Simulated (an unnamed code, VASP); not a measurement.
# How long does HSE06 take for Mg33S31?

The system is a supercell of composition Mg33S31 with a charge of −2 per cell. A run at the HSE06 level (64 atoms, 1×1×1 shifted k mesh) finished in 43 min in VASP, with 1 MPI rank on an Intel Xeon Platinum 8375C (Ice Lake).

Cell: 64 atoms, edges of 10.364 Å, angles of 90°, 17.39 Å³ per atom. Single points with forces, stress and fields on a grid, computed with VASP 6.6.1. Settings: plane waves to 400 eV with PAW (Mg, S); a 1×1×1 shifted k mesh; no spin polarisation; symmetry off. Each run used 1 MPI rank on an Intel Xeon Platinum 8375C (Ice Lake).
- PBEsol: 7.7 min; largest force 0.050 eV/Å
- HSE06 (PRECFOCK = Fast): 43 min; largest force 0.208 eV/Å

At the same numerical settings on the same kind of machine, HSE06 took about 5.5 times as long as PBEsol. The time of HSE06 includes a first step with PBE, which took 7.1 min.

The cell is the same as above. Single point with forces, populations and analysis of states, run with the unnamed code. Settings: plane waves to 420 eV with PAW; a 1×1×1 shifted k mesh; no spin polarisation; symmetry off. HSE06 result: gap 0.86 eV, largest force 0.215 eV/Å.

Each step of the HSE06 (VASP) run was launched with `mpirun -np 1 vasp_std > vasp.out`.

Times are wall-clock times, each measured once on a host shared with other jobs, which makes it rough. The unnamed code was a development build of December 2026. Gaps lie between the cell's highest filled and lowest empty level on the k mesh. Results belong to these settings; their convergence is not shown here.
